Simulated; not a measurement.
# C2HGaN: results and run times by method

C2HGaN (SMILES N=C=[C+][Ga]) has 5 atoms, and is taken here with a charge of +1 and with spin multiplicity 1. A run at the r²SCAN-D4/def2-SVP level (79 basis functions) finished in 0.72 s, on 1 thread of an AMD EPYC 9R45 (Zen 5).

Neighbour distances: Ga–C 2.05 Å, C–N 1.20 Å, C–C 1.30 Å, N–H 1.01 Å. Single points, run with an electronic-structure code. Hardware for each run: 1 thread of an AMD EPYC 9R45 (Zen 5).

| Method | Basis | Energy (hartree) | Wall time | Notes |
| --- | --- | --- | --- | --- |
| r²SCAN-D4 | def2-SVP (79 functions) | −2055.55533 | 0.72 s | no search from other starts |
| HF | STO-3G (34 functions) | −2029.57193 | 0.34 s |  |

No ratio is drawn from the two times, since the runs differ in settings.

The r²SCAN-D4/def2-SVP run was launched with `dft run input.yaml --threads 1 --pin off --max-ram 2610MiB --events-out events.jsonl --progress --plain --runs-dir runs`.

Times are wall-clock times, each measured once on a host shared with other jobs, which makes it rough. The times of the program are those of a development build of December 2026. Unless noted, its times include a search for a lower state from other starts. The results hold for the settings shown, and need not be converged.
